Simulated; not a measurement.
# C3H6Al2 at 2 levels of theory: results, times and hardware

C3H6Al2 has 11 atoms, and is taken here as neutral and with spin multiplicity 1. A run at the r²SCAN-D4/def2-SVP level (108 basis functions) needed 2.5 s, on 2 threads of an Arm Neoverse V2.

Neighbour distances include: Al–Al 2.75 Å, Al–C 1.98 to 2.43 Å, C–C 1.21 to 1.45 Å, Al–H 1.54 to 1.61 Å. Single points, run with an electronic-structure code. Each run used 2 threads of an Arm Neoverse V2.
- r²SCAN-D4 (def2-SVP, 108 functions; no search from other starts): 2.5 s; energy −602.30259 hartree
- HF (STO-3G, 39 functions): 0.18 s; energy −593.58911 hartree

No cost ratio is given, since the runs differ in settings.

The r²SCAN-D4/def2-SVP run was launched with `dft run input.yaml --threads 2 --pin off --max-ram 4350MiB --events-out events.jsonl --progress --plain --runs-dir runs`.

Each time is the wall time of a single run on a shared host, where other jobs can slow it. The times of the program are those of a development build of December 2026. Unless noted, its times include a search for a lower state from other starts. The results hold for the settings shown, and need not be converged.
